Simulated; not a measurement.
# AlSiN2H8Cl at 2 levels of theory: results, times and hardware

AlSiN2H8Cl has 13 atoms, and is taken here as neutral and with spin multiplicity 1. A geometry optimisation at the PBE0/cc-pVDZ level (122 basis functions) took 63 s, on 4 threads of an Arm Neoverse V2. Every run below took under five minutes.

Neighbour distances at the start: Al–Cl 2.20 Å, Al–N 1.77 to 1.78 Å, Si–H 1.48 to 1.50 Å, N–H 1.01 Å. No bond of normal length joins AlN2H4Cl and SiH4, which come within 2.40 Å. Geometry optimisation, run with an electronic-structure code. Settings: cc-pVDZ (122 functions). PBE0 took 63 s on 4 threads of an Arm Neoverse V2. Result: energy −1106.04170 hartree, dipole 2.90 D.

Neighbour distances at the start: Al–Cl 2.13 Å, Al–N 1.77 to 1.87 Å, Si–H 1.48 to 1.50 Å, N–H 1.02 Å. No bond of normal length joins AlN2H4Cl and SiH4, which come within 2.28 Å. Geometry optimisation, computed with an electronic-structure code. Settings: cc-pVDZ (122 functions). B3LYP-D4 took 84 s on 4 threads of an Arm Neoverse V1. Result: energy −1106.64074 hartree, dipole 2.83 D.

The PBE0 run was launched with `dft run input.yaml --threads 4 --pin off --max-ram 5120MiB --backend cpu --events-out ev --progress --plain --runs-dir out`.

Times are wall-clock times, each measured once on a host shared with other jobs, which makes it rough. The program was a development build of December 2026, and later builds may differ in speed. Unless noted, its times include a search for a lower state from other starts. The results hold for the settings shown, and need not be converged.
